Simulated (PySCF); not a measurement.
# C6H11FO: results and run times by method

C6H11FO (SMILES CCC1COCC1F) has 19 atoms, and is taken here as neutral and with spin multiplicity 1. An NMR calculation at the PBE0/pcSseg-1 level (191 basis functions) took 29 s in PySCF, on 1 thread of an Arm Neoverse V1. Every run below took under a minute.

Neighbour distances: C–F 1.38 Å, C–O 1.41 Å, C–C 1.52 to 1.54 Å, C–H 1.09 to 1.10 Å. NMR calculations with field gradients, run with PySCF 2.14.0 (with in-house routines). Settings: density fitting. Each one ran with 1 thread of an Arm Neoverse V1.
- BHandHLYP (MINI, 51 functions): 5.5 s; mean C shielding 178.4 ppm, mean H shielding 28.64 ppm, HOMO–LUMO gap 14.15 eV
- PBE0 (pcSseg-1, 191 functions): 29 s; mean C shielding 127.7 ppm, mean H shielding 29.05 ppm, HOMO–LUMO gap 8.88 eV

No cost ratio is given, since the runs differ in settings.

Each time is the wall time of a single run on a shared host, where other jobs can slow it. Results belong to these settings; their convergence is not shown here.
